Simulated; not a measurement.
# Timings for C3H2FO: HF and r²SCAN

C3H2FO has 7 atoms, and is taken here with a charge of +1 and with spin multiplicity 1. A run at the r²SCAN-D4/def2-SVP level (80 basis functions) needed 3.3 s, on 1 thread of an Intel Xeon at 2.5 GHz (Skylake/Cascade Lake).

Neighbour distances: C–O 1.15 Å, C–C 1.29 to 1.30 Å, C–H 1.09 Å. No bond of normal length joins C3H2O and F, which come within 1.68 Å. Single points, computed with an electronic-structure code. Hardware for each run: 1 thread of an Intel Xeon at 2.5 GHz (Skylake/Cascade Lake).
- r²SCAN-D4 (def2-SVP, 80 functions; no search from other starts): 3.3 s; energy −289.66326 hartree
- HF (STO-3G, 27 functions): 0.53 s; energy −284.73141 hartree

No ratio is drawn from the two times, since the runs differ in settings.

The r²SCAN-D4/def2-SVP run was launched with `dft run input.yaml --threads 1 --pin off --max-ram 2610MiB --events-out events.jsonl --progress --plain --runs-dir runs`.

Each time is the wall time of a single run on a shared host, where other jobs can slow it. The times of the program are those of a development build of December 2026. Unless noted, its times include a search for a lower state from other starts. Results belong to these settings; their convergence is not shown here.
